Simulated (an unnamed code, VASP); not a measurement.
# C62O at 2 levels of theory: results, times and hardware

The system is a supercell of composition C62O with a charge of +1 per cell. A relaxation of the atoms at the HSE06 level (63 atoms, 1×1×1 shifted k mesh) took 4.0 min in the unnamed code, on 7 threads of an Arm Neoverse V2.

Starting cell: 63 atoms, edges of 7.108 Å, angles of 90°, 5.70 Å³ per atom. Relaxation of the atoms, computed with the unnamed code. Further output: populations and analysis of states. Settings: plane waves to 420 eV with PAW; a 1×1×1 shifted k mesh; spin-polarised; symmetry off. HSE06 took 4.0 min on 7 threads of an Arm Neoverse V2. Result: gap 1.85 eV, net moment 1.00 μB.

The cell is the same as at the start above. Single point with forces, stress and populations, run with VASP 6.6.1. Settings: plane waves to 520 eV with PAW (C, O); a 1×1×1 shifted k mesh; spin-polarised; symmetry off. PBEsol result: no gap, largest force 0.488 eV/Å, net moment 0.99 μB.

The HSE06 run was launched with `dft run in.yaml --threads 7 --pin off --max-ram 13300MiB --runs-dir r --events-out ev --progress --plain`.

Times are wall-clock times, each measured once on a shared host, where other jobs can slow it. The times of the unnamed code are those of a development build of December 2026. With spin, its times can include a search for a lower state. Gaps lie between the cell's highest filled and lowest empty level on the k mesh. The 1×1×1 mesh is coarse, and a denser one would cost more. Some runs may not have reached the lowest state. The results hold for the settings shown, and need not be converged.
